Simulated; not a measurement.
# C2H3Al2F at 2 levels of theory: results, times and hardware

C2H3Al2F has 8 atoms, and is taken here as neutral and with spin multiplicity 1. A run at the r²SCAN-D4/def2-SVP level (93 basis functions) needed 4.5 s, on 2 threads of an AMD EPYC (Zen 3).

Neighbour distances include: Al–Al 2.59 Å, Al–F 1.65 Å, Al–C 2.11 to 2.13 Å, C–C 1.22 Å. Single points, computed with an electronic-structure code. Each run used 2 threads of an AMD EPYC (Zen 3).
- r²SCAN-D4 (def2-SVP, 93 functions; no search from other starts): 4.5 s; energy −662.27230 hartree
- HF (STO-3G, 36 functions): 0.74 s; energy −652.53790 hartree

No cost ratio is given, since the runs differ in settings.

The r²SCAN-D4/def2-SVP run was launched with `dft run input.yaml --threads 2 --pin off --max-ram 4350MiB --events-out events.jsonl --progress --plain --runs-dir runs`.

Each time is the wall time of a single run on a shared host, where other jobs can slow it. The times of the program are those of a development build of December 2026. Unless noted, its times include a search for a lower state from other starts. The results hold for the settings shown, and need not be converged.
